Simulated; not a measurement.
# What PBE and CCSD(T) cost for CH3SSi2

CH3SSi2 has 7 atoms, and is taken here with a charge of −1 and with spin multiplicity 1. A run at the CCSD(T)/def2-TZVPPD level (235 basis functions) took 2.2 min, on 2 threads of an Arm Neoverse V1. Every run below took under five minutes.

Neighbour distances include: Si–S 2.21 Å, Si–Si 2.67 Å, C–S 1.83 Å, Si–C 1.87 to 1.90 Å. Single points, computed with an electronic-structure code. Settings: def2-TZVPPD (235 functions). Each one ran with 2 threads of an Arm Neoverse V1.
- PBE-D4: 4.5 s; energy −1016.64251 hartree
- r²SCAN-D4: 11 s; energy −1017.04281 hartree
- B3LYP-D4: 7.5 s; energy −1017.21423 hartree
- PBE0-D4: 7.0 s; energy −1016.72469 hartree, HOMO–LUMO gap 4.11 eV
- ωB97M-V: 24 s; energy −1017.06660 hartree
- CCSD(T) (16 frozen orbitals): 2.2 min; energy −1015.68902 hartree, correlation energy −0.66997 hartree

At the same numerical settings on the same kind of machine, r²SCAN-D4 took about 2.4 times as long as PBE-D4, ωB97M-V about 5.3 times and CCSD(T) about 30 times.

The CCSD(T) run was launched with `dft run in.yaml --threads 2 --pin off --events-out ev --progress --plain --max-ram 4352MiB`.

Times are wall-clock times, each measured once on a host shared with other jobs, which makes it rough. The times of the program are those of a development build of December 2026. Unless noted, its times include a search for a lower state from other starts. The results hold for the settings shown, and need not be converged.
